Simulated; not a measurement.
# How long does PBE0 take for WH2Cl2F4?

WH2Cl2F4 has 9 atoms, and is taken here as neutral and with spin multiplicity 1. A geometry optimisation at the PBE0/def2-SVP level (134 basis functions) needed 1.7 min, on 4 threads of an Arm Neoverse V2. Every run below took under five minutes.

Neighbour distances at the start: W–Cl 2.27 Å, W–F 1.84 to 1.85 Å, H–H 0.72 Å. No bond of normal length joins WCl2F4 and H2, which come within 2.13 Å. Geometry optimisation, run with an electronic-structure code. Settings: def2-SVP (134 functions); core potential. PBE0 took 1.7 min on 4 threads of an Arm Neoverse V2. Result: energy −1386.98793 hartree, dipole 1.24 D.

Neighbour distances at the start: W–Cl 2.27 Å, W–F 1.83 to 1.84 Å, H–H 0.71 Å. No bond of normal length joins WCl2F4 and H2, which come within 2.13 Å. Geometry optimisation, run with an electronic-structure code. Settings: def2-SVP (134 functions); core potential. HF took 30 s on 2 threads of an Intel Xeon Platinum 8488C (Sapphire Rapids). Result: energy −1383.82332 hartree, dipole 1.31 D.

The PBE0 run was launched with `dft run input.yaml --threads 4 --pin off --max-ram 5120MiB --backend cpu --events-out ev --progress --plain --runs-dir out`.

Each time is the wall time of a single run on a shared host, where other jobs can slow it. The program was a development build of December 2026, and later builds may differ in speed. Unless noted, its times include a search for a lower state from other starts. The results hold for the settings shown, and need not be converged.
